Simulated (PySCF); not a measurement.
# The cost of calculations on B3N3H7

B3N3H7 (SMILES B1NBN[BH2-]N1) has 13 atoms, and is taken here with a charge of −1 and with spin multiplicity 1. An NMR calculation at the PBE0/pcSseg-1 level (137 basis functions) finished in 9.0 s in PySCF, on 1 thread of an Arm Neoverse V1.

Neighbour distances: B–N 1.39 to 1.55 Å, N–H 1.01 Å, B–H 1.23 to 1.26 Å. NMR calculation, run with PySCF 2.14.0 (with in-house routines). Settings: pcSseg-1 (137 functions); density fitting. PBE0 took 9.0 s on 1 thread of an Arm Neoverse V1. Result: mean H shielding 28.15 ppm, HOMO–LUMO gap 6.06 eV.

The geometry is the same as above. Single point, computed with PySCF 2.14.0 (with in-house routines). Settings: ma-def2-SVP (143 functions); density fitting. ωB97X-D3(BJ) took 4.8 s on 1 thread of an Arm Neoverse V1. Result: energy −243.21353 hartree, HOMO–LUMO gap 7.46 eV.

Each time is the wall time of a single run on a shared host, where other jobs can slow it. The results hold for the settings shown, and need not be converged.
